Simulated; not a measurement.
# How long does CCSD(T) take for AlBNO?

AlBNO (SMILES O=B[N+]#[Al-2]) has 4 atoms, and is taken here with a charge of −1 and with spin multiplicity 1. A run at the CCSD(T)/def2-TZVPPD level (162 basis functions) took 5.7 s, on 2 threads of an Intel Xeon 6975P-C (Granite Rapids). Every run below took under ten seconds.

Neighbour distances: Al–N 1.73 Å, B–O 1.25 Å, B–N 1.34 Å. Single points, run with an electronic-structure code. Each one ran with 2 threads of an Intel Xeon 6975P-C (Granite Rapids).
- PBE0 (def2-TZVPD, 157 functions; also forces): 1.3 s; energy −397.18857 hartree, HOMO–LUMO gap 5.05 eV
- CCSD(T) (def2-TZVPPD, 162 functions; 8 frozen orbitals): 5.7 s; energy −396.74968 hartree, correlation energy −0.62461 hartree

No cost ratio is given, since the runs differ in settings.

Another geometry was used too. Neighbour distances: Al–N 1.72 Å, B–O 1.24 Å, B–N 1.34 Å. Single point, run with an electronic-structure code. Settings: def2-SVPD (87 functions); no search from other starts. r²SCAN-D4 took 0.52 s on 2 threads of an Intel Xeon 6975P-C (Granite Rapids). Result: energy −397.11948 hartree, HOMO–LUMO gap 3.81 eV.

The CCSD(T)/def2-TZVPPD run was launched with `dft run input.yaml --threads 2 --pin off --max-ram 4350MiB --events-out events.jsonl --progress --plain --runs-dir runs`.

Times are wall-clock times, each measured once on a shared host, where other jobs can slow it. The program was a development build of December 2026, and later builds may differ in speed. Unless noted, its times include a search for a lower state from other starts. Results belong to these settings; their convergence is not shown here.
